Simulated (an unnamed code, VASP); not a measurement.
# The cost of calculations on LuOsBi2O4

The system is a crystal of composition LuOsBi2O4. A relaxation of cell and atoms at the r²SCAN level (8 atoms, 8×8×4 k mesh) needed 4.9 min in the unnamed code, on 2 threads of an Arm Neoverse V1, building on an earlier run.

Starting cell: 8 atoms, space group P4/mmm, edges of 3.659, 3.659 and 9.020 Å, angles of 90°, 15.09 Å³ per atom. Relaxation of cell and atoms, run with the unnamed code. Further output: DOS, Bader charges, populations and fields on a grid. Settings: plane waves to 500 eV with PAW; an 8×8×4 k mesh; no spin polarisation; started from an earlier run. r²SCAN took 4.9 min on 2 threads of an Arm Neoverse V1. Result: relaxed volume 14.69 Å³/atom, no gap.

The cell is the same as at the start above. Single point with forces, stress, populations and fields on a grid, run with VASP 6.6.1. Settings: plane waves to 600 eV with PAW (Bi_d, Lu, O, Os); a 5×5×2 k mesh; noncollinear spin; PBE+SOC. Result: pressure 23.1 GPa, largest force 4.973 eV/Å.

The forces show that the atoms are well away from equilibrium.

The r²SCAN run was launched with `dft run input.yaml --threads 2 --pin off --max-ram 3584MiB --backend cpu --events-out ev --progress --plain --runs-dir out`.

Times are wall-clock times, each measured once on a shared host, where other jobs can slow it. The unnamed code was a development build of December 2026, and later builds may differ in speed. Results belong to these settings; their convergence is not shown here.
